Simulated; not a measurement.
# How long does CCSD(T) take for C3H2B?

C3H2B (SMILES [B]=C=C=C) has 6 atoms, and is taken here as neutral and with spin multiplicity 2. A run at the CCSD(T)/def2-TZVPP level (152 basis functions) finished in 79 s, on 2 threads of an Arm Neoverse V2. Every run below took under five minutes.

Neighbour distances: C–C 1.28 to 1.31 Å, B–C 1.36 Å, C–H 1.08 Å. Single points, computed with an electronic-structure code. Settings: def2-TZVPP (152 functions); unrestricted. Each run used 2 threads of an Arm Neoverse V2.

| Method | Energy (hartree) | Correlation energy (hartree) | Wall time | Notes |
| --- | --- | --- | --- | --- |
| PBE-D4 | −140.02509 | – | 6.0 s |  |
| r²SCAN-D4 | −140.13019 | – | 6.5 s |  |
| B3LYP-D4 | −140.22594 | – | 4.8 s |  |
| PBE0-D4 | −140.03033 | – | 3.6 s |  |
| ωB97M-V | −140.14375 | – | 13 s |  |
| CCSD(T) | −139.87130 | −0.55477 | 79 s | 4 frozen orbitals |

No ratio to PBE-D4 is drawn for the higher levels, because of different settings or searches for a lower state. ⟨S²⟩ of the unrestricted determinant reaches 1.33, against 0.75 for a pure spin state. The T1 diagnostic reaches 0.058, so coupled cluster is less dependable here than usual.

The CCSD(T) run was launched with `dft run in.yaml --threads 2 --pin off --events-out ev --progress --plain --max-ram 4352MiB`.

Times are wall-clock times, each measured once on a shared host, where other jobs can slow it. The program was a development build of December 2026, and later builds may differ in speed. Unless noted, its times include a search for a lower state from other starts. Results belong to these settings; their convergence is not shown here.
